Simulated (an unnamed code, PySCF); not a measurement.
The cost of calculations on C7H7O

C7H7O has 15 atoms, and is taken here with a charge of −1 and with spin multiplicity 1.

Neighbour distances: C–O 1.26 Å, C–C 1.38 to 1.50 Å, C–H 1.09 to 1.10 Å. Single points, run with the unnamed code. Settings: def2-TZVPPD. Hardware for each run: 8 threads of an Intel Xeon at 2.5 GHz (Skylake/Cascade Lake).

Method     Energy (hartree)  Wall time  Notes
LDA        −343.32456        6.3 s
PBE-D4     −345.93901        7.1 s
r²SCAN-D4  −346.16282        11 s
B3LYP-D4   −346.38786        9.1 s
PBE0-D4    −345.95838        10 s
ωB97M-V    −346.21604        27 s
B2PLYP     −346.06373        36 s       8 frozen orbitals

On like hardware and at like settings, r²SCAN-D4 took about 1.6 times as long as PBE-D4, ωB97M-V about 3.7 times and B2PLYP about 5.1 times.

Another geometry was used too. Neighbour distances: C–O 1.26 Å, C–C 1.37 to 1.51 Å, C–H 1.09 Å. NMR calculations, run with PySCF 2.14.0 (with in-house routines). Settings: density fitting. Hardware for each run: 1 thread of an Arm Neoverse V2.

Method  Basis                         Mean C shielding (ppm)  Mean H shielding (ppm)  HOMO–LUMO gap (eV)  Notes
OLYP    pcSseg-1 (171 functions)      72.4                    27.71                   3.21                also field gradients and a triplet excitation
PBE0    ANO-RCC-VDZP (147 functions)  76.7                    27.59                   3.85

The B2PLYP/def2-TZVPPD run was launched with:
    dft run input.yaml --threads 8 --pin off --max-ram 22528MiB --backend cpu --events-out ev --progress --plain --runs-dir out

Times are wall-clock times, each measured once on a host shared with other jobs, which makes it rough. The unnamed code was a development build of December 2026, and later builds may differ in speed. Unless noted, its times include a search for a lower state from other starts. Results belong to these settings; their convergence is not shown here.
